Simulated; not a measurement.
Timings for Co3Si: PBE, r²SCAN and more

The system is a crystal of composition Co3Si. A relaxation of cell and atoms at the r²SCAN level (8 atoms, 12×12×10 k mesh) took 28 min, on 1 thread of an Intel Xeon Platinum 8259CL (Cascade Lake).

Starting cell: 8 atoms, space group P6_3/mmc, edges of 4.976, 4.976 and 3.973 Å, angles of 90°, 90° and 120°, 10.65 Å³ per atom. Relaxations of cell and atoms, computed with an electronic-structure code. Further output: populations. Settings: a 12×12×10 k mesh; spin-polarised.

Method  Basis        Relaxed volume (Å³/atom)  Gap (eV)  Net moment (μB)  Wall time  Hardware
PBE     PAW, 420 eV  10.70                     none      5.83             3.6 min    2 threads, Intel Xeon at 2.7 GHz
PBEsol  PAW, 420 eV  10.10                     none      0.00             13 min     2 threads, Intel Xeon at 2.7 GHz
r²SCAN  PAW, 500 eV  10.58                     none      7.88             28 min     1 thread, Intel Xeon Platinum 8259CL (Cascade Lake)

No ratio to PBE is drawn for r²SCAN, since the runs differ in hardware and settings.

The r²SCAN run was launched with:
    dft run input.yaml --threads 1 --pin off --max-ram 3072MiB --backend cpu --events-out ev --progress --plain --runs-dir out

Each time is the wall time of a single run on a host shared with other jobs, which makes it rough. The program was a development build of December 2026, and later builds may differ in speed. With spin, its times can include a search for a lower state. Some runs may not have reached the lowest state. Results belong to these settings; their convergence is not shown here.
